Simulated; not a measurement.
# Ta2Sn2O7: results and run times by method

The system is a periodic cell of composition Ta2Sn2O7. A relaxation of cell and atoms at the r²SCAN level (22 atoms, 6×6×6 k mesh) needed 80 s, on 8 threads of an Intel Xeon at 2.7 GHz. Every run below took under five minutes.

Starting cell: 22 atoms, space group Fd-3m, edges of 7.579 Å, angles of 60°, 14.00 Å³ per atom. Relaxations of cell and atoms, computed with an electronic-structure code. Settings: a 6×6×6 k mesh; no spin polarisation. Each one ran with 8 threads of an Intel Xeon at 2.7 GHz.

| Method | Basis | Relaxed volume (Å³/atom) | Gap (eV) | Wall time |
| --- | --- | --- | --- | --- |
| PBE-D3(BJ) | PAW, 420 eV | 13.77 | 1.51 | 64 s |
| PBEsol | PAW, 420 eV | 13.54 | 1.49 | 72 s |
| r²SCAN | PAW, 500 eV | 13.65 | 1.65 | 80 s |

No ratio to PBE-D3(BJ) is drawn for r²SCAN, since the runs differ in settings.

The r²SCAN run was launched with `dft run input.yaml --threads 8 --pin off --max-ram 22528MiB --backend cpu --events-out ev --progress --plain --runs-dir out`.

Times are wall-clock times, each measured once on a host shared with other jobs, which makes it rough. The program was a development build of December 2026, and later builds may differ in speed. Gaps are read on the k mesh, which can miss the band edges. Results belong to these settings; their convergence is not shown here.
